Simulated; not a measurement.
# Timings for Na2Fe2S3: PBE and r²SCAN

The system is a crystal of composition Na2Fe2S3. A run at the r²SCAN level (7 atoms, 6×6×4 k mesh) finished in 4.3 min, on 1 thread of an Arm Neoverse V1.

Starting cell: 7 atoms, space group P-62m, edges of 6.831, 6.831 and 8.373 Å, angles of 90°, 90° and 120°, 48.35 Å³ per atom. Relaxation of cell and atoms, run with an electronic-structure code. Further output: populations. Settings: plane waves to 420 eV with PAW; a 6×6×4 k mesh; spin-polarised. PBE took 16 min on 1 thread of an Arm Neoverse V1. Result: relaxed volume 54.90 Å³/atom, no gap, net moment 7.75 μB.

Another cell: 7 atoms, space group P-62m, edges of 6.805, 6.805 and 9.581 Å, angles of 90°, 90° and 120°, 54.90 Å³ per atom. Single point with forces, stress and populations, run with an electronic-structure code. Settings: plane waves to 500 eV with PAW; a 6×6×4 k mesh; spin-polarised. r²SCAN took 4.3 min on 1 thread of an Arm Neoverse V1. Result: gap 0.59 eV, pressure 0.2 GPa, net moment 8.00 μB.

The r²SCAN run was launched with `dft run input.yaml --threads 1 --pin off --max-ram 2560MiB --backend cpu --events-out ev --progress --plain --runs-dir out`.

Each time is the wall time of a single run on a host shared with other jobs, which makes it rough. The program was a development build of December 2026, and later builds may differ in speed. With spin, its times can include a search for a lower state. Gaps are read on the k mesh, which can miss the band edges. Some runs may not have reached the lowest state. The results hold for the settings shown, and need not be converged.
